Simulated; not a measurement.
# What HF and r²SCAN cost for C4H11In

C4H11In has 16 atoms, and is taken here as neutral and with spin multiplicity 1. A run at the r²SCAN-D4/def2-SVP level (137 basis functions) needed 3.6 s, on 2 threads of an Arm Neoverse V1. Every run below took under ten seconds.

Neighbour distances: In–C 2.36 Å, C–C 1.52 to 1.54 Å, C–H 1.09 to 1.11 Å. No bond of normal length joins C2H5In and C2H6, which come within 2.79 Å. Single points, run with an electronic-structure code. Each run used 2 threads of an Arm Neoverse V1.

| Method | Basis | Energy (hartree) | HOMO–LUMO gap (eV) | Wall time | Notes |
| --- | --- | --- | --- | --- | --- |
| r²SCAN-D4 | def2-SVP (137 functions) | −349.00325 | 2.42 | 3.6 s | no search from other starts; core potential |
| HF | STO-3G (58 functions) | −5838.84935 | – | 0.60 s |  |

No ratio is drawn from the two times, since the runs differ in settings.

The r²SCAN-D4/def2-SVP run was launched with `dft run input.yaml --threads 2 --pin off --max-ram 6090MiB --events-out events.jsonl --progress --plain --runs-dir runs`.

Times are wall-clock times, each measured once on a shared host, where other jobs can slow it. The times of the program are those of a development build of December 2026. Unless noted, its times include a search for a lower state from other starts. The results hold for the settings shown, and need not be converged.
